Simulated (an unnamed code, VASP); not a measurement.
# TlInBr4: results and run times by method

The system is a crystal of composition TlInBr4. A relaxation of cell and atoms at the r²SCAN+rVV10 level (6 atoms, 6×6×4 k mesh) finished in 4.1 min in the unnamed code, on 2 threads of an Intel Xeon Platinum 8259CL (Cascade Lake).

Starting cell: 6 atoms, space group C2/m, edges of 8.812, 8.812 and 8.147 Å, angles of 133.3°, 133.3° and 26.5°, 33.41 Å³ per atom. Relaxation of cell and atoms, computed with the unnamed code. Settings: plane waves to 500 eV with PAW; a 6×6×4 k mesh; no spin polarisation. r²SCAN+rVV10 took 4.1 min on 2 threads of an Intel Xeon Platinum 8259CL (Cascade Lake). Result: relaxed volume 32.48 Å³/atom, gap 2.47 eV.

The cell is the same as at the start above. Single point with forces and stress, run with VASP 6.6.1. Settings: plane waves to 500 eV with PAW (Br, In_d, Tl_d); a 6×6×4 k mesh; no spin polarisation; PBEsol. Result: gap 1.92 eV, pressure 0.0 GPa, largest force 0.008 eV/Å.

The r²SCAN+rVV10 run was launched with `dft run input.yaml --threads 2 --pin off --max-ram 2211MiB --backend cpu --events-out ev --progress --plain --runs-dir out`.

Times are wall-clock times, each measured once on a host shared with other jobs, which makes it rough. The unnamed code was a development build of December 2026, and later builds may differ in speed. Gaps are read on the k mesh, which can miss the band edges. Results belong to these settings; their convergence is not shown here.
